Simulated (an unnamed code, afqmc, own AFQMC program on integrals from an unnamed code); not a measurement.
# Al2H4 at 12 levels of theory: results, times and hardware

Al2H4 has 6 atoms, and is taken here with a charge of +1 and with spin multiplicity 2. A run at the CCSD(T)/def2-QZVPP level (260 basis functions) took 17 s in the unnamed code, on one NVIDIA H100 GPU and 1 thread of an AMD EPYC 7R13 (Zen 3).

Neighbour distances: Al–Al 2.62 Å, Al–H 1.59 Å. Single points, run with the unnamed code. Settings: unrestricted.

| Method | Basis | Energy (hartree) | Correlation energy (hartree) | Wall time | Hardware | Notes |
| --- | --- | --- | --- | --- | --- | --- |
| PBE | cc-pVDZ (56 functions) | −486.58670 | – | 5.5 s | 1 thread, AMD EPYC 7R13 (Zen 3) |  |
| r²SCAN | cc-pVDZ (56 functions) | −486.81164 | – | 15 s | 1 thread, Arm Neoverse N1 |  |
| HF | cc-pVDZ (56 functions) | −485.81169 | – | 0.64 s | 1 thread, AMD EPYC 7R13 (Zen 3) |  |
| B3LYP | cc-pVDZ (56 functions) | −486.92174 | – | 2.5 s | 1 thread, AMD EPYC 7R13 (Zen 3) |  |
| ωB97M-V | cc-pVDZ (56 functions) | −486.81549 | – | 16 s | 1 thread, Arm Neoverse N1 |  |
| ωB97X-V | cc-pVDZ (56 functions) | −486.78720 | – | 6.5 s | 1 thread, AMD EPYC 7R13 (Zen 3) |  |
| B2PLYP | cc-pVDZ (56 functions) | −486.62376 | – | 2.5 s | 1 thread, AMD EPYC 7R13 (Zen 3) | 10 frozen orbitals |
| RPA@PBE | cc-pVDZ (56 functions) | −486.08038 | −0.29427 | 7.0 s | 1 thread, AMD EPYC 7R13 (Zen 3) | 10 frozen orbitals |
| CCSD(T) | cc-pVDZ (56 functions) | −485.96728 | −0.15560 | 4.4 s | 1 thread, AMD EPYC 7R13 (Zen 3) | 10 frozen orbitals; also forces |
| CCSD(T) | def2-QZVPP (260 functions) | −486.02856 | −0.18541 | 17 s | 1 × NVIDIA H100 + 1 thread, AMD EPYC 7R13 (Zen 3) | 10 frozen orbitals |
| CCSDT(Q) | cc-pVDZ (56 functions) | −485.96845 | −0.15676 | 3.9 s | 1 × NVIDIA H100 + 2 threads, AMD EPYC 7R13 (Zen 3) | 10 frozen orbitals |

No ratio to PBE/cc-pVDZ is drawn for the higher levels, because of different hardware or settings or searches for a lower state. CCSDT(Q)/cc-pVDZ lies 1.17 millihartree below CCSD(T)/cc-pVDZ. A busy host probably lengthened the runs of PBE/cc-pVDZ and B3LYP/cc-pVDZ.

The geometry is the same as above. Single point, computed with afqmc (an in-house AFQMC program). Settings: cc-pVDZ (56 functions); unrestricted; 9 correlated electrons; integrals made beforehand. AFQMC/CISD (phaseless, with the CISD trial state; statistical error 0.20 millihartree) result: energy −485.96833 hartree.

Another geometry was used too. Neighbour distances: Al–Al 2.60 Å, Al–H 1.58 Å. Single points, run with the unnamed code. Settings: cc-pVDZ (56 functions). Each run used 1 thread of an Arm Neoverse V1.

| Method | Energy (hartree) | Wall time | Notes |
| --- | --- | --- | --- |
| PBE | −486.60114 | 1.7 s | unrestricted |
| SC-NEVPT2(9,9) | −485.94955 | 8.5 s | frozen core; restricted open-shell |

No cost ratio is given, since the runs differ in settings.

The CCSD(T)/def2-QZVPP run was launched with `dft run in.yaml --threads 1 --pin off --events-out ev --progress --plain --max-ram 24576MiB --backend cuda --devices 0, --max-vram 18GiB`.

Times are wall-clock times, each measured once on a host shared with other jobs, which makes it rough. Other jobs may have used the GPU too. The times of the unnamed code are those of a development build of December 2026. Unless noted, its times include a search for a lower state from other starts. The results hold for the settings shown, and need not be converged.
